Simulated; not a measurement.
# How long does HSE06 take for GaHCl2?

The system is a crystal of composition GaHCl2. A run at the HSE06 level (16 atoms, 4×4×2 k mesh) took 2.0 min, on one NVIDIA H100 GPU and 2 threads of an AMD EPYC 7R13 (Zen 3).

Cell: 16 atoms, space group C2/c, edges of 6.640, 6.640 and 9.645 Å, angles of 92°, 92° and 124.9°, 21.75 Å³ per atom. Single points with forces, stress and bands on a path, run with an electronic-structure code. Settings: no spin polarisation. Each one ran with one NVIDIA H100 GPU and 2 threads of an AMD EPYC 7R13 (Zen 3).

| Method | Basis | k mesh | Gap (eV) | Pressure (GPa) | Largest force (eV/Å) | Wall time | Notes |
| --- | --- | --- | --- | --- | --- | --- | --- |
| PBE | PAW, 420 eV | 6×6×4 | 4.76 | 2.4 | 0.229 | 8.3 s |  |
| r²SCAN | PAW, 500 eV | 6×6×4 | 5.32 | 0.6 | 0.040 | 8.9 s | also fields on a grid |
| HSE06 | PAW, 420 eV | 4×4×2 | 6.23 | 1.2 | 0.091 | 2.0 min | also fields on a grid |
| PBE0 | PAW, 420 eV | 4×4×2 | 6.97 | 1.1 | 0.100 | 2.2 min |  |

No ratio to PBE is drawn for r²SCAN, HSE06 or PBE0, since the runs differ in settings.

Starting cell: 16 atoms, space group C2/c, edges of 6.722, 6.722 and 9.760 Å, angles of 92.2°, 92.2° and 125.1°, 22.48 Å³ per atom. Relaxation of cell and atoms, run with an electronic-structure code. Settings: plane waves to 500 eV with PAW; a 4×4×4 k mesh; no spin polarisation. r²SCAN+rVV10 took 30 s on one NVIDIA H100 GPU and 2 threads of an AMD EPYC 7R13 (Zen 3). Result: relaxed volume 21.75 Å³/atom, gap 5.30 eV.

Times are wall-clock times, each measured once on a shared host, where other jobs can slow it. Other jobs may have used the GPU too. The times of the program are those of a development build of December 2026. Gaps are read on the k mesh, which can miss the band edges. Results belong to these settings; their convergence is not shown here.
